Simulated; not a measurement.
# The cost of calculations on GeSiH5O2F

GeSiH5O2F (SMILES O[SiH](F)[O][GeH3]) has 10 atoms, and is taken here as neutral and with spin multiplicity 3, which need not be its ground state. A run at the PBE0-D3(BJ)-ATM/cc-pVTZ-DK level (237 basis functions) took 16 s, on 4 threads of an Intel Xeon Platinum 8581C (Emerald Rapids). Every run below took under a minute.

Neighbour distances include: Ge–O 1.79 Å, Si–F 1.60 Å, Si–O 1.60 to 1.63 Å, Ge–H 1.53 Å. Single points, run with an electronic-structure code. Hardware for each run: 4 threads of an Intel Xeon Platinum 8581C (Emerald Rapids).
- HF (6-31G, 77 functions; restricted open-shell; also forces): 3.8 s; energy −2615.74671 hartree, dipole 4.95 D
- LC-ωPBE (def2-mTZVPP, 160 functions; unrestricted; also forces): 5.5 s; energy −2619.29795 hartree, dipole 2.67 D
- PBE0-D3(BJ)-ATM (cc-pVTZ-DK, 237 functions; unrestricted): 16 s; energy −2641.80247 hartree

No ratio to HF/6-31G is drawn for LC-ωPBE/def2-mTZVPP or PBE0-D3(BJ)-ATM/cc-pVTZ-DK, since the runs differ in settings.

The PBE0-D3(BJ)-ATM/cc-pVTZ-DK run was launched with `dft run in.yaml --threads 4 --pin off --events-out ev --progress --plain --max-ram 10444MiB`.

Each time is the wall time of a single run on a host shared with other jobs, which makes it rough. The times of the program are those of a development build of December 2026. Unless noted, its times include a search for a lower state from other starts. Results belong to these settings; their convergence is not shown here.
